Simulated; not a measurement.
# How long does CCSD(T) take for GeNHO?

GeNHO (SMILES [NH]=[Ge]=[O]) has 4 atoms, and is taken here as neutral and with spin multiplicity 1. A run at the CCSD(T)/def2-TZVPP level (124 basis functions) finished in 11 s, on 1 thread of an AMD EPYC 7R43 (Zen 3). Every run below took under a minute.

Neighbour distances: Ge–O 1.62 Å, Ge–N 1.68 Å, N–H 1.02 Å. Single points, run with an electronic-structure code. Hardware for each run: 1 thread of an AMD EPYC 7R43 (Zen 3).
- PBE0 (def2-TZVPD, 140 functions; also forces): 5.1 s; energy −2207.16535 hartree, HOMO–LUMO gap 5.40 eV, dipole 2.42 D
- CCSD(T) (def2-TZVPP, 124 functions; 11 frozen orbitals): 11 s; energy −2205.94670 hartree, correlation energy −0.72299 hartree

No ratio is drawn from the two times, since the runs differ in settings.

Another geometry was used too. Neighbour distances: Ge–O 1.57 Å, Ge–N 1.67 Å, N–H 1.01 Å. Single point, computed with an electronic-structure code. Settings: def2-SVP (65 functions); no search from other starts. r²SCAN-D4 took 1.2 s on 1 thread of an AMD EPYC 7R43 (Zen 3). Result: energy −2207.06910 hartree.

The CCSD(T)/def2-TZVPP run was launched with `dft run input.yaml --threads 1 --pin off --max-ram 2610MiB --events-out events.jsonl --progress --plain --runs-dir runs`.

Each time is the wall time of a single run on a shared host, where other jobs can slow it. The times of the program are those of a development build of December 2026. Unless noted, its times include a search for a lower state from other starts. Results belong to these settings; their convergence is not shown here.
